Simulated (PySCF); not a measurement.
# C4H9NOSi: results and run times by method

C4H9NOSi (SMILES C=CN(C)C(=O)[SiH3]) has 16 atoms, and is taken here as neutral and with spin multiplicity 1. An NMR calculation at the PBE0/IGLO-II level (221 basis functions) finished in 26 s in PySCF, on 1 thread of an AMD EPYC 7R13 (Zen 3). Every run below took under a minute.

Neighbour distances include: Si–C 1.92 Å, C–O 1.22 Å, C–N 1.37 to 1.45 Å, C–C 1.33 Å. NMR calculations, computed with PySCF 2.14.0 (with in-house routines). Settings: density fitting. Each one ran with 1 thread of an AMD EPYC 7R13 (Zen 3).

| Method | Basis | Mean C shielding (ppm) | Mean H shielding (ppm) | HOMO–LUMO gap (eV) | Wall time | Notes |
| --- | --- | --- | --- | --- | --- | --- |
| BP86 | pcSseg-1 (171 functions) | 67.5 | 27.31 | 4.09 | 15 s | continuum solvent, cyclohexane |
| PBE0 | IGLO-II (221 functions) | 72.9 | 27.70 | 6.18 | 26 s |  |

No cost ratio is given, since the runs differ in settings.

Each time is the wall time of a single run on a host shared with other jobs, which makes it rough. Results belong to these settings; their convergence is not shown here.
